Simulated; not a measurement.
# Timings for Si2S: PBE, MP2 and more

Si2S (SMILES [Si]1=[Si]S1) has 3 atoms, and is taken here as neutral and with spin multiplicity 1. A geometry optimisation at the MP2/def2-TZVPP level (126 basis functions) needed 12 s, on 2 threads of an Intel Xeon Platinum 8259CL (Cascade Lake). Every run below took under a minute.

Neighbour distances at the start: Si–S 2.13 Å, Si–Si 2.38 Å. Geometry optimisations, computed with an electronic-structure code.

| Method | Basis | Energy (hartree) | Correlation energy (hartree) | Dipole (D) | Wall time | Hardware | Notes |
| --- | --- | --- | --- | --- | --- | --- | --- |
| PBE-D4 | def2-TZVPP (126 functions) | −976.73607 | – | 0.55 | 9.0 s | 2 threads, Intel Xeon Platinum 8259CL (Cascade Lake) |  |
| r²SCAN-D4 | def2-TZVPP (126 functions) | −977.10340 | – | 0.50 | 9.8 s | 2 threads, Intel Xeon Platinum 8259CL (Cascade Lake) |  |
| B3LYP-D4 | def2-TZVPP (126 functions) | −977.24610 | – | 0.74 | 7.5 s | 2 threads, Intel Xeon Platinum 8259CL (Cascade Lake) |  |
| B2PLYP | def2-TZVPP (126 functions) | −976.82213 | – | – | 24 s | 2 threads, Intel Xeon Platinum 8259CL (Cascade Lake) | 15 frozen orbitals |
| MP2 | def2-TZVPP (126 functions) | −975.76176 | −0.36201 | – | 12 s | 2 threads, Intel Xeon Platinum 8259CL (Cascade Lake) | 15 frozen orbitals |
| CCSD(T) | cc-pV(T+d)Z | −975.83800 | −0.41961 | – | 49 s | 4 threads, Arm Neoverse V1 | 15 frozen orbitals |

No ratio to PBE-D4/def2-TZVPP is drawn for the higher levels, because of different hardware or settings or possibly different numbers of steps.

The MP2/def2-TZVPP run was launched with `dft run input.yaml --threads 2 --pin off --max-ram 5120MiB --backend cpu --events-out ev --progress --plain --runs-dir out`.

Times are wall-clock times, each measured once on a shared host, where other jobs can slow it. The times of the program are those of a development build of December 2026. Unless noted, its times include a search for a lower state from other starts. Results belong to these settings; their convergence is not shown here.
